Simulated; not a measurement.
# CaCuGe: results and run times by method

The system is a crystal of composition CaCuGe. A run at the r²SCAN level (3 atoms, 12×12×12 k mesh) finished in 3.6 min, on 1 thread of an Arm Neoverse V1.

Cell: 3 atoms, space group P-6m2, edges of 3.769, 4.313 and 4.313 Å, angles of 60°, 90° and 90°, 20.24 Å³ per atom. Single points with forces, stress, bands on a path, DOS, Bader charges and populations, computed with an electronic-structure code. Settings: a 12×12×12 k mesh; no spin polarisation. Each run used 1 thread of an Arm Neoverse V1.

| Method | Basis | Gap (eV) | Pressure (GPa) | Wall time | Notes |
| --- | --- | --- | --- | --- | --- |
| PBE | PAW, 420 eV | none | 0.0 | 2.0 min | also fields on a grid |
| PBEsol | PAW, 420 eV | none | −3.2 | 2.0 min |  |
| r²SCAN | PAW, 500 eV | none | −1.6 | 3.6 min | also fields on a grid |

No ratio to PBE is drawn for r²SCAN, since the runs differ in settings.

The r²SCAN run was launched with `dft run input.yaml --threads 1 --pin off --max-ram 2560MiB --backend cpu --events-out ev --progress --plain --runs-dir out`.

Times are wall-clock times, each measured once on a shared host, where other jobs can slow it. The times of the program are those of a development build of December 2026. Results belong to these settings; their convergence is not shown here.
